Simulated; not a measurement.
# Timings for C2H3SSi: PBE, CCSD(T) and more

C2H3SSi has 7 atoms, and is taken here with a charge of −1 and with spin multiplicity 1. A run at the CCSD(T)/def2-TZVPPD level (224 basis functions) finished in 46 s, on 2 threads of an Intel Xeon 6975P-C (Granite Rapids).

Neighbour distances: Si–S 2.07 Å, C–S 2.07 Å, Si–C 1.71 to 1.77 Å, C–H 1.08 to 1.10 Å. Single points, computed with an electronic-structure code. Settings: def2-TZVPPD (224 functions). Each run used 2 threads of an Intel Xeon 6975P-C (Granite Rapids).
- PBE-D4: 1.9 s; energy −765.28439 hartree
- r²SCAN-D4: 3.6 s; energy −765.59665 hartree
- B3LYP-D4: 3.3 s; energy −765.74442 hartree
- PBE0-D4: 2.8 s; energy −765.34180 hartree, HOMO–LUMO gap 3.86 eV
- ωB97M-V: 8.0 s; energy −765.61693 hartree
- CCSD(T) (12 frozen orbitals): 46 s; energy −764.59953 hartree, correlation energy −0.70359 hartree

With matching settings and hardware, r²SCAN-D4 took about 1.9 times as long as PBE-D4, ωB97M-V about 4.3 times and CCSD(T) about 24 times.

The CCSD(T) run was launched with `dft run in.yaml --threads 2 --pin off --events-out ev --progress --plain --max-ram 4352MiB`.

Each time is the wall time of a single run on a host shared with other jobs, which makes it rough. The times of the program are those of a development build of December 2026. Unless noted, its times include a search for a lower state from other starts. The results hold for the settings shown, and need not be converged.
